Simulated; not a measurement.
# GeHSClF: results and run times by method

GeHSClF (SMILES [F][Ge]([SH])[Cl]) has 5 atoms, and is taken here as neutral and with spin multiplicity 2. A run at the CCSD(T)/def2-TZVPP level (177 basis functions) needed 3.1 s, on one NVIDIA H100 GPU and 2 threads of an AMD EPYC 7R13 (Zen 3). Every run below took under a minute.

Neighbour distances: Ge–Cl 2.16 Å, Ge–S 2.23 Å, Ge–F 1.74 Å, S–H 1.34 Å. Single points, run with an electronic-structure code. Settings: unrestricted.

| Method | Basis | Energy (hartree) | Correlation energy (hartree) | Dipole (D) | Wall time | Hardware | Notes |
| --- | --- | --- | --- | --- | --- | --- | --- |
| LDA | def2-TZVPP (177 functions) | −3029.34821 | – | – | 2.8 s | 2 threads, AMD EPYC 7R13 (Zen 3) |  |
| BLYP-D4 | def2-TZVPP (177 functions) | −3036.05640 | – | – | 3.4 s | 2 threads, AMD EPYC 7R13 (Zen 3) |  |
| B97M-V | def2-TZVPP (177 functions) | −3035.34782 | – | – | 13 s | 2 threads, AMD EPYC 7R13 (Zen 3) |  |
| r²SCAN-D4 | def2-TZVPP (177 functions) | −3035.89270 | – | 2.30 | 8.0 s | 2 threads, AMD EPYC 7R13 (Zen 3) | also forces |
| HSE06-D4 | def2-TZVPP (177 functions) | −3035.33461 | – | – | 6.0 s | 2 threads, AMD EPYC 7R13 (Zen 3) |  |
| PBE0-D4 | def2-TZVPP (177 functions) | −3035.35267 | – | – | 6.0 s | 2 threads, AMD EPYC 7R13 (Zen 3) |  |
| r²SCANh-D4 | def2-TZVPP (177 functions) | −3035.87470 | – | – | 9.6 s | 2 threads, AMD EPYC 7R13 (Zen 3) |  |
| PBE-QIDH | def2-TZVPP (177 functions) | −3034.83658 | – | – | 8.0 s | 2 threads, AMD EPYC 7R13 (Zen 3) | 20 frozen orbitals |
| MP2 | pcseg-2 (155 functions) | −3033.33431 | −0.74868 | – | 14 s | 2 threads, AMD EPYC 7R13 (Zen 3) | 20 frozen orbitals; also forces |
| RPA@PBE | def2-TZVPP (177 functions) | −3033.83122 | −1.32707 | – | 6.5 s | 2 threads, AMD EPYC 7R13 (Zen 3) | 20 frozen orbitals |
| CCSD(T) | def2-TZVPP (177 functions) | −3033.48242 | −0.90228 | – | 3.1 s | 1 × NVIDIA H100 + 2 threads, AMD EPYC 7R13 (Zen 3) | 20 frozen orbitals |

No ratio to LDA/def2-TZVPP is drawn for the higher levels, because of different hardware or settings or searches for a lower state.

The CCSD(T)/def2-TZVPP run was launched with `dft run in.yaml --threads 2 --pin off --events-out ev --progress --plain --max-ram 22528MiB --backend cuda --devices 0, --max-vram 18GiB`.

Times are wall-clock times, each measured once on a shared host, where other jobs can slow it. Other jobs may have used the GPU too. The times of the program are those of a development build of December 2026. Unless noted, its times include a search for a lower state from other starts. The results hold for the settings shown, and need not be converged.
